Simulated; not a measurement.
# What r²SCAN and CCSD(T) cost for Si3NH8Cl

Si3NH8Cl (SMILES [SiH3][SiH2]N[SiH2]Cl) has 13 atoms, and is taken here as neutral and with spin multiplicity 1. A run at the CCSD(T)/def2-SVP level (126 basis functions) took 11 s, on 2 threads of an Intel Xeon Platinum 8259CL (Cascade Lake).

Neighbour distances include: Si–Cl 2.10 Å, Si–Si 2.36 Å, Si–N 1.72 to 1.76 Å, Si–H 1.48 to 1.49 Å. Single points, run with an electronic-structure code. Each one ran with 2 threads of an Intel Xeon Platinum 8259CL (Cascade Lake).

| Method | Basis | Energy (hartree) | Correlation energy (hartree) | HOMO–LUMO gap (eV) | Dipole (D) | Wall time | Notes |
| --- | --- | --- | --- | --- | --- | --- | --- |
| PBE0 | def2-SVPD (183 functions) | −1387.29845 | – | 7.13 | 1.99 | 8.4 s | also forces |
| MP2 | def2-TZVPP (311 functions) | −1386.35657 | −0.77402 | – | – | 12 s | 21 frozen orbitals |
| CCSD(T) | def2-SVP (126 functions) | −1385.73376 | −0.69194 | – | – | 11 s | 21 frozen orbitals |

No ratio to PBE0/def2-SVPD is drawn for MP2/def2-TZVPP or CCSD(T)/def2-SVP, since the runs differ in settings.

Another geometry was used too. Neighbour distances include: Si–Cl 2.01 Å, Si–Si 2.30 Å, Si–N 1.72 to 1.75 Å, Si–H 1.46 to 1.47 Å. Single point, run with an electronic-structure code. Settings: def2-SVP (126 functions); no search from other starts. r²SCAN-D4 took 2.5 s on 2 threads of an Intel Xeon Platinum 8259CL (Cascade Lake). Result: energy −1387.71745 hartree, HOMO–LUMO gap 5.39 eV.

The CCSD(T)/def2-SVP run was launched with `dft run input.yaml --threads 2 --pin off --max-ram 4350MiB --events-out events.jsonl --progress --plain --runs-dir runs`.

Each time is the wall time of a single run on a shared host, where other jobs can slow it. The times of the program are those of a development build of December 2026. Unless noted, its times include a search for a lower state from other starts. The results hold for the settings shown, and need not be converged.
